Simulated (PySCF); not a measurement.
# Timings for C6H11N: PBE0 and HSE06

C6H11N (SMILES C1CC2CNCC12) has 18 atoms, and is taken here as neutral and with spin multiplicity 1. An NMR calculation at the HSE06/pcSseg-1 level (174 basis functions) needed 21 s in PySCF, on 1 thread of an Intel Xeon 6975P-C (Granite Rapids). Every run below took under a minute.

Neighbour distances: C–N 1.45 Å, C–C 1.53 to 1.55 Å, N–H 1.01 Å, C–H 1.09 to 1.10 Å. NMR calculations, run with PySCF 2.14.0 (with in-house routines). Settings: pcSseg-1 (174 functions); density fitting. Each one ran with 1 thread of an Intel Xeon 6975P-C (Granite Rapids).

| Method | Mean C shielding (ppm) | Mean H shielding (ppm) | HOMO–LUMO gap (eV) | Wall time | Notes |
| --- | --- | --- | --- | --- | --- |
| HSE06 | 145.9 | 29.37 | 6.97 | 21 s | continuum solvent, chloroform |
| PBE0 | 146.5 | 29.42 | 7.60 | 16 s | also field gradients |

No cost ratio is given, since the runs differ in settings.

Times are wall-clock times, each measured once on a host shared with other jobs, which makes it rough. The results hold for the settings shown, and need not be converged.
